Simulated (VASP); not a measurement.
# How long does r²SCAN take for Sr2?

The system is a slab of composition Sr2. A run at the r²SCAN level (2 atoms, 4×4×1 k mesh) finished in 5.1 min in VASP, with 1 MPI rank on an AMD EPYC (Zen 5).

Cell: 2 atoms, edges of 4.218, 4.218 and 19.444 Å, angles of 90°, 90° and 109.5°. Single points with forces and stress, run with VASP 6.6.1. Settings: a 4×4×1 k mesh; no spin polarisation.
- PBEsol (plane waves to 400 eV with PAW (Sr_sv)): 85 s with 1 MPI rank on an Intel Xeon Platinum 8259CL (Cascade Lake); no gap, largest force 0.278 eV/Å
- r²SCAN (plane waves to 520 eV with PAW (Sr_sv); also fields on a grid): 5.1 min with 1 MPI rank on an AMD EPYC (Zen 5); no gap, largest force 0.210 eV/Å

No ratio is drawn from the two times, since the runs differ in hardware and settings. The time of r²SCAN includes a first step with PBE, which took 31 s.

Each step of the r²SCAN run was launched with `mpirun -np 1 vasp_std > vasp.out`.

Times are wall-clock times, each measured once on a shared host, where other jobs can slow it. The results hold for the settings shown, and need not be converged.
